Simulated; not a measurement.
# CH2FSi2: results and run times by method

CH2FSi2 has 6 atoms, and is taken here with a charge of +1 and with spin multiplicity 1. A run at the CCSD(T)/def2-TZVPP level (174 basis functions) finished in 28 s, on 2 threads of an Intel Xeon Platinum 8259CL (Cascade Lake). Every run below took under a minute.

Neighbour distances: Si–C 1.63 to 1.75 Å, Si–H 1.48 Å, F–H 0.93 Å. No bond of normal length joins HF and CHSi2, which come within 2.26 Å. Single points, run with an electronic-structure code. Settings: def2-TZVPP (174 functions). Hardware for each run: 2 threads of an Intel Xeon Platinum 8259CL (Cascade Lake).
- PBE-D4: 2.0 s; energy −717.36355 hartree
- r²SCAN-D4: 3.2 s; energy −717.67043 hartree
- B3LYP-D4: 2.7 s; energy −717.84334 hartree
- PBE0-D4: 2.9 s; energy −717.40499 hartree, HOMO–LUMO gap 4.61 eV
- ωB97M-V: 7.0 s; energy −717.72040 hartree
- CCSD(T) (12 frozen orbitals): 28 s; energy −716.66859 hartree, correlation energy −0.66396 hartree

On like hardware and at like settings, r²SCAN-D4 took about 1.6 times as long as PBE-D4, ωB97M-V about 3.6 times and CCSD(T) about 14 times.

The CCSD(T) run was launched with `dft run in.yaml --threads 2 --pin off --events-out ev --progress --plain --max-ram 4352MiB`.

Times are wall-clock times, each measured once on a host shared with other jobs, which makes it rough. The times of the program are those of a development build of December 2026. Unless noted, its times include a search for a lower state from other starts. The results hold for the settings shown, and need not be converged.
